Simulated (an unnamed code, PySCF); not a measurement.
# C3H9FO2Si at 5 levels of theory: results, times and hardware

C3H9FO2Si (SMILES CC(CF)O[SiH2]O) has 16 atoms, and is taken here as neutral and with spin multiplicity 1. A run at the CCSD(T)/def2-SVP level (147 basis functions) took 10 s in the unnamed code, on 4 threads of an Intel Xeon 6975P-C (Granite Rapids).

Neighbour distances include: Si–O 1.62 to 1.63 Å, C–F 1.38 Å, C–O 1.39 Å, C–C 1.53 Å. NMR calculations, run with PySCF 2.14.0 (with in-house routines). Settings: density fitting.
- HCTH407 (pcseg-1, 147 functions): mean C shielding 126.3 ppm, mean H shielding 28.52 ppm, HOMO–LUMO gap 7.15 eV
- PBE0 (pcSseg-1, 171 functions; also field gradients and fields on a grid): mean C shielding 123.7 ppm, mean H shielding 28.46 ppm, HOMO–LUMO gap 9.67 eV

Another geometry was used too. Neighbour distances include: Si–O 1.66 to 1.67 Å, C–F 1.39 Å, C–O 1.41 Å, C–C 1.52 Å. Single points, computed with the unnamed code. Hardware for each run: 4 threads of an Intel Xeon 6975P-C (Granite Rapids).
- MP2 (def2-TZVPP, 354 functions; 11 frozen orbitals): 5.4 s; energy −658.56646 hartree, correlation energy −1.36535 hartree
- CCSD(T) (def2-SVP, 147 functions; 11 frozen orbitals): 10 s; energy −657.81104 hartree, correlation energy −1.16573 hartree

No cost ratio is given, since the runs differ in settings.

Another geometry was used too. Neighbour distances include: Si–O 1.62 to 1.63 Å, C–F 1.37 Å, C–O 1.40 Å, C–C 1.53 Å. Single point, computed with the unnamed code. Settings: def2-SVP (147 functions); no search from other starts. r²SCAN-D4 took 0.96 s on 4 threads of an Intel Xeon 6975P-C (Granite Rapids). Result: energy −658.99331 hartree.

The CCSD(T)/def2-SVP run was launched with `dft run input.yaml --threads 4 --pin off --max-ram 7830MiB --events-out events.jsonl --progress --plain --runs-dir runs`.

Each time is the wall time of a single run on a shared host, where other jobs can slow it. The times of the unnamed code are those of a development build of December 2026. Unless noted, its times include a search for a lower state from other starts. The results hold for the settings shown, and need not be converged.
